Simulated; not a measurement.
# What HF and r²SCAN cost for C6H6BN

C6H6BN (SMILES BC1=CC(C#N)C=C1) has 14 atoms, and is taken here as neutral and with spin multiplicity 1. A run at the r²SCAN-D4/def2-SVP level (142 basis functions) needed 1.8 s, on 2 threads of an Intel Xeon 6975P-C (Granite Rapids). Every run below took under ten seconds.

Neighbour distances include: C–N 1.14 Å, C–C 1.34 to 1.51 Å, B–C 1.54 Å, C–H 1.07 to 1.10 Å. Single points, computed with an electronic-structure code. Each one ran with 2 threads of an Intel Xeon 6975P-C (Granite Rapids).

| Method | Basis | Energy (hartree) | HOMO–LUMO gap (eV) | Wall time | Notes |
| --- | --- | --- | --- | --- | --- |
| r²SCAN-D4 | def2-SVP (142 functions) | −311.34592 | 3.23 | 1.8 s | no search from other starts |
| HF | STO-3G (46 functions) | −305.94889 | – | 0.22 s |  |

No ratio is drawn from the two times, since the runs differ in settings.

The r²SCAN-D4/def2-SVP run was launched with `dft run input.yaml --threads 2 --pin off --max-ram 5220MiB --events-out events.jsonl --progress --plain --runs-dir runs`.

Each time is the wall time of a single run on a shared host, where other jobs can slow it. The times of the program are those of a development build of December 2026. Unless noted, its times include a search for a lower state from other starts. Results belong to these settings; their convergence is not shown here.
